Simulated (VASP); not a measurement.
# What LDA and r²SCAN cost for TlBi3

The system is a crystal of composition TlBi3. A run at the r²SCAN level (4 atoms, 8×8×8 k mesh) finished in 5.6 min in VASP, with 1 MPI rank on an AMD EPYC (Zen 5).

Cell: 4 atoms, space group Pm-3m, edges of 5.035 Å, angles of 90°, 31.91 Å³ per atom. Single points, run with VASP 6.6.1. Settings: no spin polarisation.

| Method | Basis | k mesh | Gap (eV) | Pressure (GPa) | Wall time | Hardware |
| --- | --- | --- | --- | --- | --- | --- |
| LDA | PAW (Bi_d, Tl_d), 500 eV | 5×5×5 | none | −3.7 | 20 s | 1 MPI rank, AMD EPYC (Zen 5) |
| PBEsol | PAW (Bi_d, Tl_d), 500 eV | 8×8×8 | none | −2.7 | 96 s | 1 MPI rank, Intel Xeon |
| r²SCAN | PAW (Bi_d, Tl_d), 550 eV | 8×8×8 | none | −0.6 | 5.6 min | 1 MPI rank, AMD EPYC (Zen 5) |

No ratio to LDA is drawn for r²SCAN, since the runs differ in settings. The time of r²SCAN includes a first step with PBE, which took 75 s.

The starting cell is the same as above. Relaxation of cell and atoms, run with VASP 6.6.1. Settings: plane waves to 600 eV with PAW (Bi_d, Tl_d); a 4×4×4 k mesh; no spin polarisation. r²SCAN took 3.4 min with 1 MPI rank on an Intel Xeon 6975P-C (Granite Rapids). Result: relaxed volume 31.52 Å³/atom, no gap.

The time of r²SCAN includes a first step with PBE, which took 15 s.

Each step of the r²SCAN (single point) run was launched with `mpirun -np 1 vasp_std > vasp.out`.

Each time is the wall time of a single run on a shared host, where other jobs can slow it. Results belong to these settings; their convergence is not shown here.
